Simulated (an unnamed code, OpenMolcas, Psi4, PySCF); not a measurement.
# The cost of calculations on SiH3Cl

SiH3Cl (SMILES [SiH3]Cl) has 5 atoms, and is taken here as neutral and with spin multiplicity 3, which need not be its ground state. A run at the CCSD(T)/aug-cc-pVDZ level (81 basis functions) took 50 s in the unnamed code, on 1 thread of an Intel Xeon Platinum 8375C (Ice Lake).

Neighbour distances: Si–Cl 2.05 Å, Si–H 1.48 Å. Single points, run with the unnamed code. Settings: unrestricted.

| Method | Basis | Energy (hartree) | Correlation energy (hartree) | Wall time | Hardware | Notes |
| --- | --- | --- | --- | --- | --- | --- |
| PBE | aug-cc-pVDZ (81 functions) | −750.94549 | – | 32 s | 1 thread, Intel Xeon Platinum 8375C (Ice Lake) |  |
| SVWN5 | aug-cc-pVDZ (81 functions) | −748.61643 | – | 15 s | 1 thread, Intel Xeon Platinum 8375C (Ice Lake) |  |
| r²SCAN | aug-cc-pVDZ (81 functions) | −751.22232 | – | 86 s | 1 thread, Intel Xeon Platinum 8375C (Ice Lake) |  |
| HF | aug-cc-pVDZ (81 functions) | −749.94999 | – | 11 s | 1 thread, AMD EPYC 9R45 (Zen 5) |  |
| B3LYP | aug-cc-pVDZ (81 functions) | −751.31778 | – | 37 s | 1 thread, Intel Xeon Platinum 8375C (Ice Lake) |  |
| HSE06 | aug-cc-pVDZ (81 functions) | −750.98845 | – | 43 s | 1 thread, Intel Xeon Platinum 8375C (Ice Lake) |  |
| ωB97M-V | aug-cc-pVDZ (81 functions) | −751.21028 | – | 3.9 min | 1 thread, Intel Xeon Platinum 8375C (Ice Lake) |  |
| PBE-QIDH | aug-cc-pVDZ (81 functions) | −750.79459 | – | 43 s | 1 thread, Intel Xeon Platinum 8375C (Ice Lake) | 10 frozen orbitals |
| MP2 | aug-cc-pVDZ (81 functions) | −750.19901 | −0.24902 | 32 s | 1 thread, Intel Xeon Platinum 8375C (Ice Lake) | 10 frozen orbitals |
| RPA@PBE0 | aug-cc-pVDZ (81 functions) | −750.36555 | −0.44327 | 41 s | 1 thread, Intel Xeon Platinum 8375C (Ice Lake) | 10 frozen orbitals |
| CCSD(T) | aug-cc-pVDZ (81 functions) | −750.25535 | −0.30536 | 50 s | 1 thread, Intel Xeon Platinum 8375C (Ice Lake) | 10 frozen orbitals |
| CCSDT | STO-3G (21 functions) | −741.68011 | −0.05959 | 2.1 s | 1 thread, Arm Neoverse V1 | 10 frozen orbitals |
| CCSDT(Q) | STO-3G (21 functions) | −741.68013 | −0.05960 | 2.2 s | 1 thread, Arm Neoverse V1 | 10 frozen orbitals |
| CCSDTQ | STO-3G (21 functions) | −741.68014 | −0.05961 | 44 s | 1 thread, Arm Neoverse V1 | 10 frozen orbitals |
| full CI | STO-3G (21 functions) | −741.68013 | – | 2.1 s | 1 thread, Arm Neoverse V1 | 10 frozen orbitals |

No ratio to PBE/aug-cc-pVDZ is drawn for the higher levels, because of different hardware or settings or searches for a lower state. MP2/aug-cc-pVDZ gives 82 % of the correlation energy of CCSD(T)/aug-cc-pVDZ. The T1 diagnostic reaches 0.057, so coupled cluster is less dependable here than usual.

The geometry is the same as above. Single points, run with Psi4 1.11. Settings: aug-cc-pVDZ (81 functions); unrestricted.

| Method | Energy (hartree) | Correlation energy (hartree) | Dipole (D) | Hardware | Notes |
| --- | --- | --- | --- | --- | --- |
| PBE | −750.94549 | – | 2.01 | 1 thread, Intel Xeon 6975P-C (Granite Rapids) | also forces |
| r²SCAN | −751.22224 | – | 1.24 | 1 thread, Intel Xeon Platinum 8259CL (Cascade Lake) | also forces |
| HF | −749.94999 | – | 2.37 | 1 thread, Intel Xeon Platinum 8259CL (Cascade Lake) | also forces |
| PBE0 | −751.00234 | – | 1.14 | 1 thread, Intel Xeon Platinum 8259CL (Cascade Lake) | also forces |
| B2PLYP | −750.99532 | – | – | 1 thread, Intel Xeon 6975P-C (Granite Rapids) | 10 frozen orbitals; density fitting for correlation |
| MP2 | −750.19901 | −0.24902 | – | 1 thread, Intel Xeon Platinum 8259CL (Cascade Lake) | 10 frozen orbitals |
| MP3 | −750.23458 | −0.28459 | – | 1 thread, Intel Xeon Platinum 8259CL (Cascade Lake) | 10 frozen orbitals |
| CCSD(T) | −750.25535 | −0.30536 | – | 1 thread, Intel Xeon Platinum 8259CL (Cascade Lake) | 10 frozen orbitals |

MP2 gives 82 % of the correlation energy of CCSD(T). The T1 diagnostic reaches 0.080, so coupled cluster is less dependable here than usual.

The geometry is the same as above. Single points, computed with OpenMolcas 26.06. Settings: aug-cc-pVDZ (81 functions). Hardware for each run: 1 thread of an Intel Xeon 6975P-C (Granite Rapids).

| Method | Energy (hartree) | Dipole (D) | Notes |
| --- | --- | --- | --- |
| PBE | −750.94549 | 2.01 | unrestricted |
| r²SCAN | −751.22236 | 1.24 | unrestricted |
| HF | −749.94999 | 2.37 | unrestricted |
| PBE0 | −751.00234 | 1.14 | unrestricted |
| CCSD(T) | −750.25543 | – | 10 frozen orbitals; restricted open-shell |

The geometry is the same as above. Single points, run with PySCF 2.14.0. Settings: aug-cc-pVDZ (81 functions); unrestricted. Each one ran with 1 thread of an Arm Neoverse V2.

| Method | Energy (hartree) | Dipole (D) | Notes |
| --- | --- | --- | --- |
| r²SCAN | −751.22231 | 1.24 |  |
| PBE0 | −751.00234 | 1.14 |  |
| B2PLYP | −750.99528 | – | 10 frozen orbitals |

The CCSD(T)/aug-cc-pVDZ (unnamed code) run was launched with `dft run in.yaml --threads 1 --pin off --max-ram 3480MiB --events-out events.jsonl --progress --plain --runs-dir runs`.

Each time is the wall time of a single run on a shared host, where other jobs can slow it. The times of the unnamed code are those of a development build of December 2026. Unless noted, its times include a search for a lower state from other starts. The results hold for the settings shown, and need not be converged.
